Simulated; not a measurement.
# How long does CCSD(T) take for CH7BFPSi?

CH7BFPSi (SMILES BP[SiH](C)F) has 12 atoms, and is taken here as neutral and with spin multiplicity 1. A run at the CCSD(T)/def2-TZVPP level (275 basis functions) finished in 3.1 min, on 4 threads of an Arm Neoverse V2. Every run below took under five minutes.

Neighbour distances include: Si–P 2.23 Å, Si–F 1.60 Å, B–P 1.84 Å, Si–C 1.85 Å. Single points, run with an electronic-structure code. Each run used 4 threads of an Arm Neoverse V2.

| Method | Basis | Energy (hartree) | Correlation energy (hartree) | HOMO–LUMO gap (eV) | Dipole (D) | Wall time | Notes |
| --- | --- | --- | --- | --- | --- | --- | --- |
| LDA | def2-TZVPP (275 functions) | −794.25527 | – | 3.74 | – | 1.4 s |  |
| BLYP-D4 | def2-TZVPP (275 functions) | −797.97506 | – | 3.83 | – | 2.8 s |  |
| B97M-V | def2-TZVPP (275 functions) | −797.83420 | – | 4.34 | – | 11 s |  |
| r²SCAN-D4 | def2-TZVPP (275 functions) | −797.88064 | – | 4.31 | 1.90 | 5.5 s | also forces |
| HSE06-D4 | def2-TZVPP (275 functions) | −797.56346 | – | 4.96 | – | 5.5 s |  |
| PBE0-D4 | def2-TZVPP (275 functions) | −797.58650 | – | 5.73 | – | 4.3 s |  |
| r²SCAN0-D4 | def2-TZVPP (275 functions) | −797.85657 | – | 6.03 | – | 6.5 s |  |
| B2PLYP | def2-TZVPP (275 functions) | −797.64828 | – | – | – | 7.5 s | 13 frozen orbitals |
| MP2 | def2-QZVPP (521 functions) | −796.79982 | −0.86966 | – | – | 26 s | 13 frozen orbitals |
| RPA@PBE | def2-TZVPP (275 functions) | −797.22070 | −1.38228 | – | – | 8.0 s | 13 frozen orbitals |
| CCSD(T) | def2-TZVPP (275 functions) | −796.79841 | −0.89520 | – | – | 3.1 min | 13 frozen orbitals |

With matching settings and hardware, B2PLYP/def2-TZVPP took about 5.4 times as long as LDA/def2-TZVPP, RPA@PBE/def2-TZVPP about 5.7 times and CCSD(T)/def2-TZVPP about 130 times. No ratio to LDA/def2-TZVPP is drawn for r²SCAN-D4/def2-TZVPP or MP2/def2-QZVPP, since the runs differ in settings.

The CCSD(T)/def2-TZVPP run was launched with `dft run in.yaml --threads 4 --pin off --events-out ev --progress --plain --max-ram 10444MiB`.

Times are wall-clock times, each measured once on a shared host, where other jobs can slow it. The times of the program are those of a development build of December 2026. Unless noted, its times include a search for a lower state from other starts. The results hold for the settings shown, and need not be converged.
